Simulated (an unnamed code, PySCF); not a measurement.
# H3S: results and run times by method

H3S has 4 atoms, and is taken here as neutral and with spin multiplicity 2. A run at the CCSDT(Q)/aug-cc-pVDZ level (54 basis functions) needed 3.3 s in the unnamed code, on one NVIDIA H100 GPU and 2 threads of an AMD EPYC 7R13 (Zen 3).

Neighbour distances: S–H 1.33 to 1.53 Å. No bond of normal length joins H2S and H, which come within 1.90 Å. Single points, computed with the unnamed code. Settings: aug-cc-pVDZ (54 functions); unrestricted.

| Method | Energy (hartree) | Correlation energy (hartree) | Dipole (D) | Wall time | Hardware | Notes |
| --- | --- | --- | --- | --- | --- | --- |
| PBE | −399.70659 | – | – | 0.88 s | 1 thread, AMD EPYC 7R13 (Zen 3) |  |
| r²SCAN | −399.85554 | – | 0.95 | 1.8 s | 1 thread, AMD EPYC 7R13 (Zen 3) | also forces |
| HF | −399.16567 | – | – | 0.33 s | 1 thread, AMD EPYC 7R13 (Zen 3) |  |
| B3LYP | −399.90467 | – | – | 0.97 s | 1 thread, AMD EPYC 7R13 (Zen 3) |  |
| PBE0 | −399.73937 | – | 0.94 | 1.1 s | 1 thread, AMD EPYC 7R13 (Zen 3) | also forces |
| r²SCAN0 | −399.84920 | – | – | 1.4 s | 1 thread, AMD EPYC 7R13 (Zen 3) |  |
| B2PLYP | −399.73534 | – | – | 1.1 s | 1 thread, AMD EPYC 7R13 (Zen 3) | 5 frozen orbitals |
| RPA@PBE | −399.46042 | −0.31058 | – | 1.3 s | 1 thread, AMD EPYC 7R13 (Zen 3) | 5 frozen orbitals |
| CCSD(T) | −399.36113 | −0.19546 | – | 4.0 s | 1 thread, AMD EPYC 7R13 (Zen 3) | 5 frozen orbitals; also forces |
| CCSDT(Q) | −399.36234 | −0.19666 | – | 3.3 s | 1 × NVIDIA H100 + 2 threads, AMD EPYC 7R13 (Zen 3) | 5 frozen orbitals |

No ratio to PBE is drawn for the higher levels, because of different hardware or settings or searches for a lower state. CCSDT(Q) lies 1.21 millihartree below CCSD(T).

Another geometry was used too. Neighbour distances: S–H 1.35 Å. No bond of normal length joins H2S and H, which come within 3.05 Å. Single points, computed with PySCF 2.14.0 (with in-house routines). Settings: unrestricted. Each run used 1 thread of an Intel Xeon Platinum 8488C (Sapphire Rapids).

| Method | Basis | Energy (hartree) | Correlation energy (hartree) | Dipole (D) | Notes |
| --- | --- | --- | --- | --- | --- |
| HF | aug-cc-pVTZ (119 functions) | −399.21147 | – | 1.08 | density fitting |
| PBE0-D3(BJ) | ma-def2-TZVP (59 functions) | −399.76362 | – | 1.18 | density fitting |
| MP2 | aug-cc-pVTZ (119 functions) | −399.40801 | −0.19651 | – | 5 frozen orbitals |
| CCSD(T) | aug-cc-pVTZ (119 functions) | −399.44052 | −0.22902 | – | 5 frozen orbitals |

No ratio to HF/aug-cc-pVTZ is drawn for PBE0-D3(BJ)/ma-def2-TZVP, MP2/aug-cc-pVTZ or CCSD(T)/aug-cc-pVTZ, since the runs differ in settings. MP2/aug-cc-pVTZ gives 86 % of the correlation energy of CCSD(T)/aug-cc-pVTZ.

The CCSDT(Q)/aug-cc-pVDZ run was launched with `dft run in.yaml --threads 2 --pin off --events-out ev --progress --plain --max-ram 23808MiB --backend cuda --devices 0, --max-vram 18GiB`.

Times are wall-clock times, each measured once on a shared host, where other jobs can slow it. Other jobs may have used the GPU too. The unnamed code was a development build of December 2026, and later builds may differ in speed. Unless noted, its times include a search for a lower state from other starts. The results hold for the settings shown, and need not be converged.
